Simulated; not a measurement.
Timings for CsGa3: PBE and r²SCAN

The system is a crystal of composition CsGa3. A relaxation of cell and atoms at the r²SCAN level (4 atoms, 10×10×10 k mesh) took 81 s, on 1 thread of a virtual AMD Turin (Zen 5). Every run below took under five minutes.

Starting cell: 4 atoms, space group Pm-3m, edges of 4.743 Å, angles of 90°, 26.68 Å³ per atom. Relaxations of cell and atoms, computed with an electronic-structure code. Settings: a 10×10×10 k mesh; no spin polarisation.

Method  Basis        Relaxed volume (Å³/atom)  Gap (eV)  Wall time  Hardware                             Notes
PBE     PAW, 420 eV  30.47                     none      49 s       1 thread, Arm Neoverse V2
r²SCAN  PAW, 500 eV  29.90                     none      81 s       1 thread, virtual AMD Turin (Zen 5)  also fields on a grid

No cost ratio is given, since the runs differ in hardware and settings.

The r²SCAN run was launched with:
    dft run input.yaml --threads 1 --pin off --max-ram 3072MiB --backend cpu --events-out ev --progress --plain --runs-dir out

Each time is the wall time of a single run on a host shared with other jobs, which makes it rough. The times of the program are those of a development build of December 2026. The results hold for the settings shown, and need not be converged.
